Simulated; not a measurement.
# Timings for C2HSi2: PBE, CCSD(T) and more

C2HSi2 has 5 atoms, and is taken here as neutral and with spin multiplicity 2. A run at the CCSD(T)/def2-TZVPP level (160 basis functions) finished in 1.7 min, on 2 threads of an Arm Neoverse V1. Every run below took under five minutes.

Neighbour distances: Si–C 1.73 to 1.79 Å, C–C 1.26 Å, Si–H 1.52 Å. Single points, run with an electronic-structure code. Settings: def2-TZVPP (160 functions); unrestricted. Hardware for each run: 2 threads of an Arm Neoverse V1.
- PBE-D4: 8.5 s; energy −655.29158 hartree
- r²SCAN-D4: 19 s; energy −655.57362 hartree
- B3LYP-D4: 7.0 s; energy −655.72615 hartree
- PBE0-D4: 8.0 s; energy −655.33294 hartree
- ωB97M-V: 41 s; energy −655.60761 hartree
- CCSD(T) (12 frozen orbitals): 1.7 min; energy −654.59791 hartree, correlation energy −0.52831 hartree

No ratio to PBE-D4 is drawn for the higher levels, because of different settings or searches for a lower state. ⟨S²⟩ of the unrestricted determinant reaches 1.08, against 0.75 for a pure spin state. The T1 diagnostic reaches 0.059, so coupled cluster is less dependable here than usual.

The CCSD(T) run was launched with `dft run in.yaml --threads 2 --pin off --events-out ev --progress --plain --max-ram 4352MiB`.

Each time is the wall time of a single run on a shared host, where other jobs can slow it. The program was a development build of December 2026, and later builds may differ in speed. Unless noted, its times include a search for a lower state from other starts. The results hold for the settings shown, and need not be converged.
